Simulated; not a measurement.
# What HF and r²SCAN cost for C4H5FO2

C4H5FO2 (SMILES OC1COC=C1F) has 12 atoms, and is taken here as neutral and with spin multiplicity 1. A run at the r²SCAN-D4/def2-SVP level (123 basis functions) finished in 1.9 s, on 2 threads of an Intel Xeon. Every run below took under ten seconds.

Neighbour distances include: C–F 1.35 Å, C–O 1.35 to 1.43 Å, C–C 1.33 to 1.54 Å, O–H 0.96 Å. Single points, computed with an electronic-structure code. Hardware for each run: 2 threads of an Intel Xeon.

| Method | Basis | Energy (hartree) | Wall time | Notes |
| --- | --- | --- | --- | --- |
| r²SCAN-D4 | def2-SVP (123 functions) | −405.15249 | 1.9 s | no search from other starts |
| HF | STO-3G (40 functions) | −398.21463 | 0.29 s |  |

No cost ratio is given, since the runs differ in settings.

The r²SCAN-D4/def2-SVP run was launched with `dft run input.yaml --threads 2 --pin off --max-ram 4350MiB --events-out events.jsonl --progress --plain --runs-dir runs`.

Times are wall-clock times, each measured once on a host shared with other jobs, which makes it rough. The times of the program are those of a development build of December 2026. Unless noted, its times include a search for a lower state from other starts. Results belong to these settings; their convergence is not shown here.
